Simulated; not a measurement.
Timings for TaNH4O3: LDA, CCSD(T) and more

TaNH4O3 (SMILES [NH]=[Ta]([OH])([OH])[OH]) has 9 atoms, and is taken here as neutral and with spin multiplicity 1. A run at the CCSD(T)/def2-TZVPP level (236 basis functions) took 3.8 min, on 4 threads of an Arm Neoverse V2. Every run below took under five minutes.

Neighbour distances: Ta–O 1.91 to 1.92 Å, Ta–N 1.77 Å, O–H 0.96 Å, N–H 1.00 Å. Single points, computed with an electronic-structure code. Settings: core potential. Each run used 4 threads of an Arm Neoverse V2.

Method      Basis                       Energy (hartree)  Correlation energy (hartree)  HOMO–LUMO gap (eV)  Dipole (D)  Wall time  Notes
LDA         def2-TZVPP (236 functions)  −338.02859        –                             4.85                –           1.1 s
revPBE-D4   def2-TZVPP (236 functions)  −340.18349        –                             4.87                –           1.6 s
B97M-V      def2-TZVPP (236 functions)  −340.11420        –                             5.24                –           7.0 s
r²SCAN-D4   def2-TZVPP (236 functions)  −340.08953        –                             5.38                2.60        3.9 s      also forces
HSE06-D4    def2-TZVPP (236 functions)  −339.86352        –                             6.23                –           2.4 s
PBE0-D4     def2-TZVPP (236 functions)  −339.87740        –                             6.99                –           2.1 s
r²SCAN0-D4  def2-TZVPP (236 functions)  −339.98248        –                             7.52                –           3.7 s
PBE-QIDH    def2-TZVPP (236 functions)  −339.74647        –                             –                   –           5.5 s      4 frozen orbitals
MP2         def2-QZVPP (429 functions)  −339.57513        −1.47428                      –                   –           14 s       4 frozen orbitals
RPA@PBE     def2-TZVPP (236 functions)  −339.99454        −1.99022                      –                   –           5.5 s      4 frozen orbitals
CCSD(T)     def2-TZVPP (236 functions)  −339.47569        −1.38908                      –                   –           3.8 min    4 frozen orbitals

With matching settings and hardware, PBE-QIDH/def2-TZVPP took about 5.2 times as long as LDA/def2-TZVPP, RPA@PBE/def2-TZVPP about 5.2 times and CCSD(T)/def2-TZVPP about 220 times. No ratio to LDA/def2-TZVPP is drawn for r²SCAN-D4/def2-TZVPP or MP2/def2-QZVPP, since the runs differ in settings.

The CCSD(T)/def2-TZVPP run was launched with:
    dft run in.yaml --threads 4 --pin off --events-out ev --progress --plain --max-ram 10444MiB

Times are wall-clock times, each measured once on a host shared with other jobs, which makes it rough. The times of the program are those of a development build of December 2026. Unless noted, its times include a search for a lower state from other starts. The results hold for the settings shown, and need not be converged.
